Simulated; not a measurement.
# LiNH2S2O at 2 levels of theory: results, times and hardware

LiNH2S2O has 7 atoms, and is taken here as neutral and with spin multiplicity 1. A run at the CCSD(T)/def2-TZVP level (162 basis functions) finished in 42 s, on 2 threads of an Arm Neoverse V1. Every run below took under a minute.

Neighbour distances include: S–S 2.02 Å, S–O 1.54 Å, N–S 1.84 Å, Li–S 2.33 to 2.51 Å. Single points, computed with an electronic-structure code. Each run used 2 threads of an Arm Neoverse V1.
- PBE0 (def2-TZVPD, 204 functions; also forces): 7.5 s; energy −934.79373 hartree, HOMO–LUMO gap 5.89 eV, dipole 4.70 D
- CCSD(T) (def2-TZVP, 162 functions; 12 frozen orbitals): 42 s; energy −934.01750 hartree, correlation energy −0.91790 hartree

No cost ratio is given, since the runs differ in settings.

The CCSD(T)/def2-TZVP run was launched with `dft run input.yaml --threads 2 --pin off --max-ram 4350MiB --events-out events.jsonl --progress --plain --runs-dir runs`.

Times are wall-clock times, each measured once on a shared host, where other jobs can slow it. The times of the program are those of a development build of December 2026. Unless noted, its times include a search for a lower state from other starts. The results hold for the settings shown, and need not be converged.
